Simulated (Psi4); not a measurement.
# How long does MP3 take for C2H2ClF?

C2H2ClF has 6 atoms, and is taken here with a charge of −1 and with spin multiplicity 2. A run at the MP3/6-311+G** level (108 basis functions) took 19 s in Psi4, on 1 thread of an AMD EPYC 9R45 (Zen 5). Every run below took under five minutes.

Neighbour distances: C–Cl 1.71 Å, C–F 1.33 Å, C–C 1.32 Å, C–H 1.08 Å. Single points, run with Psi4 1.11. Settings: 6-311+G** (108 functions); unrestricted.

| Method | Energy (hartree) | Correlation energy (hartree) | Wall time | Hardware | Notes |
| --- | --- | --- | --- | --- | --- |
| CAM-B3LYP | −637.37444 | – | 2.4 min | 1 thread, Intel Xeon Platinum 8259CL (Cascade Lake) |  |
| DSD-PBEP86 | −636.75701 | – | 24 s | 1 thread, AMD EPYC 9R45 (Zen 5) | 8 frozen orbitals; density fitting for correlation |
| MP3 | −636.41863 | −0.65133 | 19 s | 1 thread, AMD EPYC 9R45 (Zen 5) | 8 frozen orbitals |

No ratio to CAM-B3LYP is drawn for DSD-PBEP86 or MP3, since the runs differ in hardware and settings. The highest filled level lies above zero in at least one run, where the extra charge is then held only by the finite basis.

Another geometry was used too. Neighbour distances: C–Cl 1.71 Å, C–F 1.34 Å, C–C 1.32 Å, C–H 1.08 Å. Single points, run with Psi4 1.11. Settings: aug-cc-pVDZ (114 functions); unrestricted. Each one ran with 1 thread of an Intel Xeon 6975P-C (Granite Rapids).

| Method | Energy (hartree) | Wall time |
| --- | --- | --- |
| PBE | −637.04466 | 36 s |
| TPSS | −637.46580 | 80 s |

No cost ratio is given, since the runs differ in settings. The highest filled level lies above zero in at least one run, where the extra charge is then held only by the finite basis.

The MP3/6-311+G** run was launched with `psi4 --qcschema c2h2clf.json -n 1 --memory 1600MB`.

Times are wall-clock times, each measured once on a host shared with other jobs, which makes it rough. Results belong to these settings; their convergence is not shown here.
